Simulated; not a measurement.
# How long does r²SCAN take for Ru16H2O?

The system is a slab of composition Ru16H2O. A run at the r²SCAN level (19 atoms, 6×6×1 k mesh) took 39 s, on 4 threads of an Intel Xeon 6975P-C (Granite Rapids). Every run below took under a minute.

Cell: 19 atoms, edges of 5.400, 5.400 and 22.915 Å, angles of 90°, 90° and 60°. Single points with forces, run with an electronic-structure code. Settings: a 6×6×1 k mesh; no spin polarisation.
- PBE (plane waves to 420 eV with PAW): 20 s on 4 threads of an Intel Xeon 6975P-C (Granite Rapids); no gap, largest force 0.659 eV/Å
- PBEsol (plane waves to 420 eV with PAW): 20 s on 4 threads of an Intel Xeon 6975P-C (Granite Rapids); no gap, largest force 0.825 eV/Å
- r²SCAN (plane waves to 500 eV with PAW): 39 s on 4 threads of an Intel Xeon 6975P-C (Granite Rapids); no gap, largest force 0.716 eV/Å
- r²SCAN (plane waves to 500 eV with PAW): 16 s on one NVIDIA H100 GPU and 2 threads of an AMD EPYC 7R13 (Zen 3); no gap, largest force 0.716 eV/Å

No ratio to PBE is drawn for r²SCAN (CPU) or r²SCAN (GPU), since the runs differ in hardware or settings. The forces show that the atoms are well away from equilibrium.

The r²SCAN (CPU) run was launched with `dft run input.yaml --threads 4 --pin off --max-ram 8192MiB --backend cpu --events-out ev --progress --plain --runs-dir out`.

Times are wall-clock times, each measured once on a shared host, where other jobs can slow it. Other jobs may have used the GPU too. The times of the program are those of a development build of December 2026. The results hold for the settings shown, and need not be converged.
